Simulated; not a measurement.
# Timings for C6H4BFO2: r²SCAN, CCSD(T) and more

C6H4BFO2 (SMILES BC1=CC(=O)C(F)=CC1=O) has 14 atoms, and is taken here as neutral and with spin multiplicity 1. A run at the CCSD(T)/def2-SVP level (160 basis functions) took 75 s, on 2 threads of an Intel Xeon Gold 6455B (Sapphire Rapids).

Neighbour distances include: C–F 1.33 Å, C–O 1.23 Å, C–C 1.36 to 1.51 Å, B–C 1.56 Å. Single points, run with an electronic-structure code. Hardware for each run: 2 threads of an Intel Xeon Gold 6455B (Sapphire Rapids).
- MP2 (def2-TZVPP, 366 functions; 10 frozen orbitals): 24 s; energy −505.22740 hartree, correlation energy −1.70731 hartree
- CCSD(T) (def2-SVP, 160 functions; 10 frozen orbitals): 75 s; energy −504.40583 hartree, correlation energy −1.47558 hartree

No cost ratio is given, since the runs differ in settings.

Another geometry was used too. Neighbour distances include: C–F 1.34 Å, C–O 1.21 Å, C–C 1.34 to 1.50 Å, B–C 1.56 Å. Single point, run with an electronic-structure code. Settings: def2-SVP (160 functions); no search from other starts. r²SCAN-D4 took 2.3 s on 2 threads of an Intel Xeon Gold 6455B (Sapphire Rapids). Result: energy −505.47405 hartree, HOMO–LUMO gap 1.85 eV.

The CCSD(T)/def2-SVP run was launched with `dft run input.yaml --threads 2 --pin off --max-ram 5220MiB --events-out events.jsonl --progress --plain --runs-dir runs`.

Times are wall-clock times, each measured once on a shared host, where other jobs can slow it. The program was a development build of December 2026, and later builds may differ in speed. Unless noted, its times include a search for a lower state from other starts. The results hold for the settings shown, and need not be converged.
